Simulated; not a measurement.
How long does r²SCAN take for TiNb2ZnPb4O12?

The system is a periodic cell of composition TiNb2ZnPb4O12. A run at the r²SCAN level (20 atoms, 5×5×2 k mesh) needed 2.7 min, on 1 thread of an Intel Xeon Platinum 8488C (Sapphire Rapids). Every run below took under five minutes.

Cell: 20 atoms, space group P1, edges of 4.018, 4.121 and 16.772 Å, angles of 89.5°, 89.8° and 89.7°, 13.89 Å³ per atom. Single points with forces, stress, populations and field gradients, computed with an electronic-structure code. Settings: a 5×5×2 k mesh; no spin polarisation. Each one ran with 1 thread of an Intel Xeon Platinum 8488C (Sapphire Rapids).

Method  Basis        Gap (eV)  Pressure (GPa)  Largest force (eV/Å)  Wall time  Notes
PBE     PAW, 420 eV  0.80      −2.3            0.801                 77 s
r²SCAN  PAW, 500 eV  1.03      −6.6            1.001                 2.7 min    also fields on a grid

No ratio is drawn from the two times, since the runs differ in settings. The forces show that the atoms are well away from equilibrium.

The r²SCAN run was launched with:
    dft run input.yaml --threads 1 --pin off --max-ram 2560MiB --backend cpu --events-out ev --progress --plain --runs-dir out

Times are wall-clock times, each measured once on a host shared with other jobs, which makes it rough. The times of the program are those of a development build of December 2026. Gaps are read on the k mesh, which can miss the band edges. The results hold for the settings shown, and need not be converged.
